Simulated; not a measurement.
Timings for Al2H4S2Cl2: LDA, CCSD(T) and more

Al2H4S2Cl2 (SMILES [Cl][AlH-]1[SH+][AlH-]([Cl])[SH+]1) has 10 atoms, and is taken here as neutral and with spin multiplicity 1. A run at the CCSD(T)/def2-TZVPP level (308 basis functions) took 6.4 min, on 4 threads of an Arm Neoverse V2. Every run below took under ten minutes.

Neighbour distances: Al–Cl 2.11 Å, Al–S 2.36 Å, S–H 1.35 Å, Al–H 1.57 Å. Single points, computed with an electronic-structure code. Each run used 4 threads of an Arm Neoverse V2.

Method     Basis                       Energy (hartree)  Correlation energy (hartree)  HOMO–LUMO gap (eV)  Dipole (D)  Wall time  Notes
LDA        def2-TZVPP (308 functions)  −2196.55412       –                             5.18                –           2.4 s
BLYP-D4    def2-TZVPP (308 functions)  −2204.40398       –                             5.33                –           4.0 s
B97M-V     def2-TZVPP (308 functions)  −2203.84927       –                             5.90                –           16 s
r²SCAN-D4  def2-TZVPP (308 functions)  −2204.23900       –                             5.89                0.19        10 s       also forces
HSE06-D4   def2-TZVPP (308 functions)  −2203.55827       –                             6.66                –           11 s
LC-ωPBE    def2-TZVPP (308 functions)  −2203.75563       –                             12.33               –           5.5 s
PBE0-D4    def2-TZVPP (308 functions)  −2203.60134       –                             7.43                –           9.0 s
B2PLYP     def2-TZVPP (308 functions)  −2203.64732       –                             –                   –           11 s       30 frozen orbitals
MP2        def2-QZVPP (540 functions)  −2201.62775       −0.98690                      –                   –           45 s       30 frozen orbitals
RPA@PBE    def2-TZVPP (308 functions)  −2202.04443       −1.54401                      –                   –           11 s       30 frozen orbitals
CCSD(T)    def2-TZVPP (308 functions)  −2201.60457       −1.02539                      –                   –           6.4 min    30 frozen orbitals

With matching settings and hardware, B2PLYP/def2-TZVPP took about 4.6 times as long as LDA/def2-TZVPP, RPA@PBE/def2-TZVPP about 4.6 times and CCSD(T)/def2-TZVPP about 160 times. No ratio to LDA/def2-TZVPP is drawn for r²SCAN-D4/def2-TZVPP or MP2/def2-QZVPP, since the runs differ in settings.

The CCSD(T)/def2-TZVPP run was launched with:
    dft run in.yaml --threads 4 --pin off --events-out ev --progress --plain --max-ram 11315MiB

Each time is the wall time of a single run on a shared host, where other jobs can slow it. The program was a development build of December 2026, and later builds may differ in speed. Unless noted, its times include a search for a lower state from other starts. Results belong to these settings; their convergence is not shown here.
